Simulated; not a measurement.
# C2H8Si2: results and run times by method

C2H8Si2 (SMILES C[SiH]C[SiH2+]) has 12 atoms, and is taken here with a charge of +1 and with spin multiplicity 2. A run at the r²SCAN-D4/def2-SVP level (104 basis functions) took 3.3 s, on 2 threads of an Arm Neoverse V1. Every run below took under ten seconds.

Neighbour distances: Si–C 1.88 to 1.90 Å, Si–H 1.45 Å, C–H 1.09 Å. Single points, run with an electronic-structure code. Settings: unrestricted. Hardware for each run: 2 threads of an Arm Neoverse V1.
- r²SCAN-D4 (def2-SVP, 104 functions; no search from other starts): 3.3 s; energy −659.34707 hartree
- HF (STO-3G, 36 functions): 0.28 s; energy −650.44980 hartree

No cost ratio is given, since the runs differ in settings.

The r²SCAN-D4/def2-SVP run was launched with `dft run input.yaml --threads 2 --pin off --max-ram 4350MiB --events-out events.jsonl --progress --plain --runs-dir runs`.

Each time is the wall time of a single run on a shared host, where other jobs can slow it. The program was a development build of December 2026, and later builds may differ in speed. Unless noted, its times include a search for a lower state from other starts. The results hold for the settings shown, and need not be converged.
